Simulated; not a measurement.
# KO4Cl at 4 levels of theory: results, times and hardware

The system is a periodic cell of composition KO4Cl. A run at the PBE0 level (24 atoms, 2×4×2 k mesh) needed 2.5 min, on 6 threads of an AMD EPYC 9R14 (Zen 4). Every run below took under ten minutes.

Starting cell: 24 atoms, space group Pnma, edges of 8.768, 5.624 and 7.204 Å, angles of 90°, 14.80 Å³ per atom. Relaxations of cell and atoms, computed with an electronic-structure code. Settings: a 4×4×4 k mesh; no spin polarisation.

| Method | Basis | Relaxed volume (Å³/atom) | Gap (eV) | Wall time | Hardware | Notes |
| --- | --- | --- | --- | --- | --- | --- |
| LDA | PAW, 420 eV | 13.51 | 6.10 | 7.2 min | 8 threads, AMD EPYC (Zen 3) | also fields on a grid |
| PBEsol | PAW, 420 eV | 15.18 | 5.81 | 5.2 min | 8 threads, AMD EPYC (Zen 3) |  |
| r²SCAN | PAW (an earlier set), 500 eV | 14.95 | 6.74 | 1.9 min | 6 threads, AMD EPYC 9R14 (Zen 4) |  |

No ratio to LDA is drawn for r²SCAN, since the runs differ in hardware and settings.

Another cell: 24 atoms, space group Pnma, edges of 8.797, 5.633 and 7.239 Å, angles of 90°, 14.95 Å³ per atom. Single point with forces, stress, DOS, Bader charges, populations and fields on a grid, computed with an electronic-structure code. Settings: plane waves to 420 eV with PAW (an earlier set); a 2×4×2 k mesh; no spin polarisation. PBE0 took 2.5 min on 6 threads of an AMD EPYC 9R14 (Zen 4). Result: gap 8.77 eV, pressure −1.0 GPa, largest force 0.705 eV/Å.

The forces show that the atoms are well away from equilibrium.

The PBE0 run was launched with `dft run input.yaml --threads 6 --pin off --max-ram 14336MiB --backend cpu --events-out ev --progress --plain --runs-dir out`.

Times are wall-clock times, each measured once on a shared host, where other jobs can slow it. The times of the program are those of a development build of December 2026. Gaps are read on the k mesh, which can miss the band edges. The results hold for the settings shown, and need not be converged.
